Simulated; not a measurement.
The cost of calculations on BN2H9O

BN2H9O has 13 atoms, and is taken here as neutral and with spin multiplicity 1. A run at the CCSD(T)/def2-TZVPP level (250 basis functions) took 3.6 min, on 4 threads of an Intel Xeon at 2.5 GHz. Every run below took under five minutes.

Neighbour distances include: B–O 1.68 Å, B–N 1.50 Å, O–H 0.96 to 1.03 Å, N–H 1.01 to 1.03 Å. No bond of normal length joins BNH6O and NH3, which come within 1.61 Å. The geometry need not be a minimum. Single points, run with an electronic-structure code. Hardware for each run: 4 threads of an Intel Xeon at 2.5 GHz.

Method     Basis                       Energy (hartree)  Correlation energy (hartree)  HOMO–LUMO gap (eV)  Wall time  Notes
BLYP-D4    def2-TZVPP (250 functions)  −215.06266        –                             –                   8.0 s
PBE-D4     def2-TZVPP (250 functions)  −214.86455        –                             –                   8.0 s
B97M-V     def2-TZVPP (250 functions)  −215.08903        –                             –                   21 s
r²SCAN-D4  def2-TZVPP (250 functions)  −215.00642        –                             –                   13 s
HF         STO-3G (29 functions)       −210.93616        –                             –                   0.64 s
B3LYP-D4   def2-TZVPP (250 functions)  −215.15454        –                             –                   10 s
PBE0-D4    def2-TZVPP (250 functions)  −214.88127        –                             7.29                12 s
ωB97M-V    def2-TZVPP (250 functions)  −215.02397        –                             –                   19 s
PBE-QIDH   def2-TZVPP (250 functions)  −214.85098        –                             –                   26 s       4 frozen orbitals
MP2        def2-QZVPP (498 functions)  −214.71956        −0.90896                      –                   78 s       4 frozen orbitals
RPA@PBE    def2-TZVPP (250 functions)  −215.13697        −1.37976                      –                   25 s       4 frozen orbitals
CCSD(T)    def2-TZVPP (250 functions)  −214.71625        −0.91602                      –                   3.6 min    4 frozen orbitals

With matching settings and hardware, ωB97M-V/def2-TZVPP took about 0.88 times as long as B97M-V/def2-TZVPP, and CCSD(T)/def2-TZVPP about 10 times. A ratio under one can come from fewer iterations or a quieter host. No ratio to B97M-V/def2-TZVPP is drawn for the other higher levels, because of different settings or possibly different loads on the hosts.

The CCSD(T)/def2-TZVPP run was launched with:
    dft run in.yaml --threads 4 --pin off --events-out ev --progress --plain --max-ram 9574MiB

Each time is the wall time of a single run on a host shared with other jobs, which makes it rough. The times of the program are those of a development build of December 2026. Unless noted, its times include a search for a lower state from other starts. The results hold for the settings shown, and need not be converged.
